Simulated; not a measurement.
# MgSiPH4F: results and run times by method

MgSiPH4F (SMILES [F][Mg][PH][SiH3]) has 8 atoms, and is taken here as neutral and with spin multiplicity 3, which need not be its ground state. A run at the PBE0/def2-TZVPD level (197 basis functions) finished in 16 s, on 2 threads of an Arm Neoverse V1. Every run below took under a minute.

Neighbour distances include: Si–P 2.26 Å, Mg–P 2.44 Å, Mg–F 1.76 Å, P–H 1.44 Å. Single point, run with an electronic-structure code. Settings: def2-TZVPD (197 functions); unrestricted. PBE0 took 16 s on 2 threads of an Arm Neoverse V1. Result: energy −932.72153 hartree.

Another geometry was used too. Neighbour distances include: Si–P 2.24 Å, Mg–P 2.39 Å, Mg–F 1.72 Å, P–H 1.40 Å. Single point, computed with an electronic-structure code. Settings: def2-SVP (88 functions); unrestricted; no search from other starts. r²SCAN-D4 took 3.3 s on 2 threads of an Arm Neoverse V1. Result: energy −932.65955 hartree.

The PBE0/def2-TZVPD run was launched with `dft run input.yaml --threads 2 --pin off --max-ram 4350MiB --events-out events.jsonl --progress --plain --runs-dir runs`.

Each time is the wall time of a single run on a host shared with other jobs, which makes it rough. The times of the program are those of a development build of December 2026. Unless noted, its times include a search for a lower state from other starts. The results hold for the settings shown, and need not be converged.
